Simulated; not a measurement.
# Timings for MgH3OCl: PBE, CCSD(T) and more

MgH3OCl has 6 atoms, and is taken here as neutral and with spin multiplicity 1. A run at the CCSD(T)/def2-TZVPP level (147 basis functions) finished in 25 s, on 2 threads of an Arm Neoverse V1. Every run below took under a minute.

Neighbour distances: Mg–Cl 2.19 Å, Mg–O 1.78 Å, O–H 0.95 Å, H–H 0.76 Å. No bond of normal length joins MgHOCl and H2, which come within 2.20 Å. Single points, computed with an electronic-structure code. Each one ran with 2 threads of an Arm Neoverse V1.

| Method | Basis | Energy (hartree) | Correlation energy (hartree) | HOMO–LUMO gap (eV) | Wall time | Notes |
| --- | --- | --- | --- | --- | --- | --- |
| BLYP-D4 | def2-TZVPP (147 functions) | −737.44513 | – | – | 1.3 s |  |
| PBE-D4 | def2-TZVPP (147 functions) | −737.05273 | – | – | 1.3 s |  |
| B97M-V | def2-TZVPP (147 functions) | −737.26239 | – | – | 7.5 s |  |
| r²SCAN-D4 | def2-TZVPP (147 functions) | −737.35912 | – | – | 2.9 s |  |
| HF | STO-3G (26 functions) | −727.34413 | – | – | 0.10 s |  |
| B3LYP-D4 | def2-TZVPP (147 functions) | −737.49986 | – | – | 1.8 s |  |
| PBE0-D4 | def2-TZVPP (147 functions) | −737.11006 | – | 7.31 | 1.6 s |  |
| ωB97M-V | def2-TZVPP (147 functions) | −737.38568 | – | – | 6.5 s |  |
| PBE-QIDH | def2-TZVPP (147 functions) | −736.98586 | – | – | 2.9 s | 7 frozen orbitals |
| MP2 | def2-QZVPP (280 functions) | −736.63981 | −0.74976 | – | 7.0 s | 7 frozen orbitals |
| RPA@PBE | def2-TZVPP (147 functions) | −736.88248 | −1.05013 | – | 3.2 s | 7 frozen orbitals |
| CCSD(T) | def2-TZVPP (147 functions) | −736.57724 | −0.71434 | – | 25 s | 7 frozen orbitals |

On like hardware and at like settings, PBE-QIDH/def2-TZVPP took about 2.2 times as long as PBE-D4/def2-TZVPP, RPA@PBE/def2-TZVPP about 2.4 times and CCSD(T)/def2-TZVPP about 19 times. No ratio to PBE-D4/def2-TZVPP is drawn for MP2/def2-QZVPP, since the runs differ in settings.

The CCSD(T)/def2-TZVPP run was launched with `dft run in.yaml --threads 2 --pin off --events-out ev --progress --plain --max-ram 4352MiB`.

Times are wall-clock times, each measured once on a host shared with other jobs, which makes it rough. The times of the program are those of a development build of December 2026. Unless noted, its times include a search for a lower state from other starts. Results belong to these settings; their convergence is not shown here.
